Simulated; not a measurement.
# The cost of calculations on C6H17NSn

C6H17NSn has 25 atoms, and is taken here as neutral and with spin multiplicity 1. A run at the CCSD(T)/def2-TZVPP level finished in 77 s, on one NVIDIA H100 GPU and 4 threads of an AMD EPYC 7R13 (Zen 3).

Neighbour distances include: Sn–N 2.06 Å, Sn–C 2.16 to 2.18 Å, C–C 1.52 Å, N–H 1.02 Å. Single points, computed with an electronic-structure code. Settings: def2-TZVPP; core potential. Each run used one NVIDIA H100 GPU and 4 threads of an AMD EPYC 7R13 (Zen 3).

| Method | Energy (hartree) | Dipole (D) | Wall time | Notes |
| --- | --- | --- | --- | --- |
| PBE-D4 | −507.64380 | 1.09 | 2.9 s | also forces |
| r²SCAN-D4 | −507.94428 | 1.14 | 3.4 s | also forces |
| B3LYP-D4 | −508.16552 | 1.17 | 4.2 s | also forces |
| PBE0-D4 | −507.70267 | 1.16 | 2.8 s | also forces |
| ωB97M-V | −507.82147 | 1.18 | 5.4 s | also forces |
| B2PLYP | −507.55257 | – | 4.0 s |  |
| MP2 | −506.63692 | – | 2.4 s |  |
| CCSD(T) | −506.77367 | – | 77 s |  |

No ratio to PBE-D4 is drawn for the higher levels, because of different settings or a GPU on a shared host.

Times are wall-clock times, each measured once on a host shared with other jobs, which makes it rough. Other jobs may have used the GPU too. The program was a development build of December 2026, and later builds may differ in speed. Unless noted, its times include a search for a lower state from other starts. The results hold for the settings shown, and need not be converged.
